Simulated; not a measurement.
# The cost of calculations on BGeNH

BGeNH has 4 atoms, and is taken here as neutral and with spin multiplicity 4, which need not be its ground state. A run at the CCSDT(Q)/cc-pVDZ level (60 basis functions) took 99 s, on 1 thread of an Arm Neoverse V2. Every run below took under five minutes.

Neighbour distances: B–Ge 2.03 Å, B–N 1.31 Å, Ge–H 1.59 Å. Single points, run with an electronic-structure code. Hardware for each run: 1 thread of an Arm Neoverse V2.

| Method | Basis | Energy (hartree) | Correlation energy (hartree) | Wall time | Notes |
| --- | --- | --- | --- | --- | --- |
| PBE | cc-pVDZ (60 functions) | −2156.57167 | – | 10 s | unrestricted |
| r²SCAN | cc-pVDZ (60 functions) | −2156.93660 | – | 27 s | unrestricted |
| HF | cc-pVDZ (60 functions) | −2154.91851 | – | 4.6 s | unrestricted |
| HSE06 | cc-pVDZ (60 functions) | −2156.62453 | – | 16 s | unrestricted |
| PBE0 | cc-pVDZ (60 functions) | −2156.62777 | – | 5.5 s | unrestricted |
| ωB97M-V | cc-pVDZ (60 functions) | −2156.84579 | – | 21 s | unrestricted |
| PBE-QIDH | cc-pVDZ (60 functions) | −2156.20385 | – | 12 s | 16 frozen orbitals; unrestricted |
| MP2 | cc-pVDZ (60 functions) | −2155.18350 | −0.26499 | 7.0 s | 11 frozen orbitals; unrestricted; also forces |
| RPA@PBE | cc-pVDZ (60 functions) | −2155.34933 | −0.49159 | 15 s | 16 frozen orbitals; unrestricted |
| SC-NEVPT2(5,6) | 6-31G (49 functions) | −2154.73210 | – | 13 s | frozen core; restricted open-shell; also forces |
| CCSD(T) | cc-pVDZ (60 functions) | −2155.21804 | −0.29953 | 25 s | 16 frozen orbitals; unrestricted |
| CCSDT(Q) | cc-pVDZ (60 functions) | −2155.22140 | −0.30289 | 99 s | 16 frozen orbitals; unrestricted |

No ratio to PBE/cc-pVDZ is drawn for the higher levels, because of different settings or searches for a lower state. CCSDT(Q)/cc-pVDZ lies 3.36 millihartree below CCSD(T)/cc-pVDZ. The T1 diagnostic reaches 0.050, so coupled cluster is less dependable here than usual.

The CCSDT(Q)/cc-pVDZ run was launched with `dft run in.yaml --threads 1 --pin off --events-out ev --progress --plain --max-ram 2393MiB`.

Each time is the wall time of a single run on a host shared with other jobs, which makes it rough. The program was a development build of December 2026, and later builds may differ in speed. Unless noted, its times include a search for a lower state from other starts. Results belong to these settings; their convergence is not shown here.
